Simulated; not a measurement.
# ZnSnSiH4O at 2 levels of theory: results, times and hardware

ZnSnSiH4O has 8 atoms, and is taken here as neutral and with spin multiplicity 1. A run at the r²SCAN-D4/def2-SVP level (109 basis functions) needed 2.7 s, on 2 threads of an Arm Neoverse V2. Every run below took under ten seconds.

Neighbour distances include: Sn–Si 2.63 Å, Zn–O 1.92 Å, Si–O 1.55 Å, Sn–H 1.80 Å. Single points, computed with an electronic-structure code. Hardware for each run: 2 threads of an Arm Neoverse V2.
- r²SCAN-D4 (def2-SVP, 109 functions; no search from other starts; core potential): 2.7 s; energy −2360.40196 hartree, HOMO–LUMO gap 2.77 eV
- HF (STO-3G, 63 functions): 9.3 s; energy −8082.18162 hartree

No ratio is drawn from the two times, since the runs differ in settings.

The r²SCAN-D4/def2-SVP run was launched with `dft run input.yaml --threads 2 --pin off --max-ram 4350MiB --events-out events.jsonl --progress --plain --runs-dir runs`.

Each time is the wall time of a single run on a host shared with other jobs, which makes it rough. The times of the program are those of a development build of December 2026. Unless noted, its times include a search for a lower state from other starts. Results belong to these settings; their convergence is not shown here.
